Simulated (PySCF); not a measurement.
# The cost of calculations on C4H6O2P

C4H6O2P (SMILES C#CCP(C)(=O)[O-]) has 13 atoms, and is taken here with a charge of −1 and with spin multiplicity 1. An NMR calculation at the PBE0/pcSseg-1 level (156 basis functions) took 27 s in PySCF, on 1 thread of an Arm Neoverse N1. Every run below took under a minute.

Neighbour distances: P–O 1.49 Å, C–P 1.86 to 1.89 Å, C–C 1.20 to 1.43 Å, C–H 1.05 to 1.09 Å. NMR calculation with field gradients, run with PySCF 2.14.0 (with in-house routines). Settings: pcSseg-1 (156 functions); density fitting. PBE0 took 27 s on 1 thread of an Arm Neoverse N1. Result: mean C shielding 134.5 ppm, mean H shielding 30.55 ppm, HOMO–LUMO gap 7.01 eV.

Another geometry was used too. Neighbour distances: P–O 1.51 Å, C–P 1.85 to 1.90 Å, C–C 1.22 to 1.44 Å, C–H 1.07 to 1.10 Å. Single point, computed with PySCF 2.14.0 (with in-house routines). Settings: ma-def2-SVP (160 functions); density fitting; continuum solvent, acetone. ωB97X-D3(BJ) took 6.7 s on 1 thread of an Intel Xeon 6975P-C (Granite Rapids). Result: energy −647.78516 hartree, HOMO–LUMO gap 10.67 eV.

Times are wall-clock times, each measured once on a shared host, where other jobs can slow it. The results hold for the settings shown, and need not be converged.
